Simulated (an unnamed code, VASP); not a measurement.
The cost of calculations on Ga2SbAs

The system is an interface cell of composition Ga2SbAs. A run at the HSE06 level (4 atoms, 4×4×2 k mesh) finished in 19 min in VASP, with 1 MPI rank on an AMD EPYC (Zen 5).

Cell: 4 atoms, edges of 4.002, 4.002 and 6.096 Å, angles of 90°. Single points with forces, stress and fields on a grid, run with VASP 6.6.1. Settings: plane waves to 400 eV with PAW (As, Ga_d, Sb); no spin polarisation.

Method  k mesh  Gap (eV)  Largest force (eV/Å)  Wall time  Hardware
PBEsol  6×6×4   none      0.004                 50 s       1 MPI rank, Intel Xeon Platinum 8259CL (Cascade Lake)
HSE06   4×4×2   0.71      0.101                 19 min     1 MPI rank, AMD EPYC (Zen 5)

No cost ratio is given, since the runs differ in hardware and settings. The time of HSE06 includes a first step with PBE, which took 15 s.

The cell is the same as above. Single point with forces, populations and analysis of states, computed with the unnamed code. Settings: plane waves to 420 eV with PAW; a 4×4×2 k mesh; no spin polarisation. HSE06 result: gap 0.68 eV, largest force 0.053 eV/Å.

Each step of the HSE06 (VASP) run was launched with:
    mpirun -np 1 vasp_std > vasp.out

Each time is the wall time of a single run on a host shared with other jobs, which makes it rough. Gaps lie between the cell's highest filled and lowest empty level on the k mesh. Results belong to these settings; their convergence is not shown here.
